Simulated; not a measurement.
# Timings for CH3ClF: PBE, CCSD(T) and more

CH3ClF has 6 atoms, and is taken here with a charge of −1 and with spin multiplicity 1. A run at the CCSD(T)/def2-TZVPPD level (179 basis functions) needed 38 s, on 2 threads of an Arm Neoverse V2. Every run below took under a minute.

Neighbour distances: C–Cl 1.85 Å, C–H 1.08 Å. No bond of normal length joins CH3Cl and F, which come within 2.37 Å. Single points, run with an electronic-structure code. Each run used 2 threads of an Arm Neoverse V2.

| Method | Basis | Energy (hartree) | Correlation energy (hartree) | HOMO–LUMO gap (eV) | Wall time | Notes |
| --- | --- | --- | --- | --- | --- | --- |
| BLYP-D4 | def2-TZVPPD (179 functions) | −600.04067 | – | – | 1.8 s |  |
| PBE-D4 | def2-TZVPPD (179 functions) | −599.72636 | – | – | 1.6 s |  |
| B97M-V | def2-TZVPPD (179 functions) | −599.89952 | – | – | 6.5 s |  |
| r²SCAN-D4 | def2-TZVPPD (179 functions) | −599.96004 | – | – | 3.0 s |  |
| HF | STO-3G (22 functions) | −591.38674 | – | – | 0.10 s |  |
| B3LYP-D4 | def2-TZVPPD (179 functions) | −600.08941 | – | – | 2.1 s |  |
| PBE0-D4 | def2-TZVPPD (179 functions) | −599.76028 | – | 4.80 | 1.9 s |  |
| ωB97M-V | def2-TZVPPD (179 functions) | −599.98198 | – | – | 6.0 s |  |
| B2PLYP | def2-TZVPPD (179 functions) | −599.83988 | – | – | 3.2 s | 7 frozen orbitals |
| MP2 | def2-QZVPPD (307 functions) | −599.35485 | −0.71768 | – | 9.0 s | 7 frozen orbitals |
| RPA@PBE | def2-TZVPPD (179 functions) | −599.63866 | −1.06578 | – | 4.3 s | 7 frozen orbitals |
| CCSD(T) | def2-TZVPPD (179 functions) | −599.33501 | −0.71539 | – | 38 s | 7 frozen orbitals |

At the same numerical settings on the same kind of machine, B2PLYP/def2-TZVPPD took about 2.1 times as long as PBE-D4/def2-TZVPPD, RPA@PBE/def2-TZVPPD about 2.8 times and CCSD(T)/def2-TZVPPD about 25 times. No ratio to PBE-D4/def2-TZVPPD is drawn for MP2/def2-QZVPPD, since the runs differ in settings.

The CCSD(T)/def2-TZVPPD run was launched with `dft run in.yaml --threads 2 --pin off --events-out ev --progress --plain --max-ram 4352MiB`.

Each time is the wall time of a single run on a shared host, where other jobs can slow it. The program was a development build of December 2026, and later builds may differ in speed. Unless noted, its times include a search for a lower state from other starts. Results belong to these settings; their convergence is not shown here.
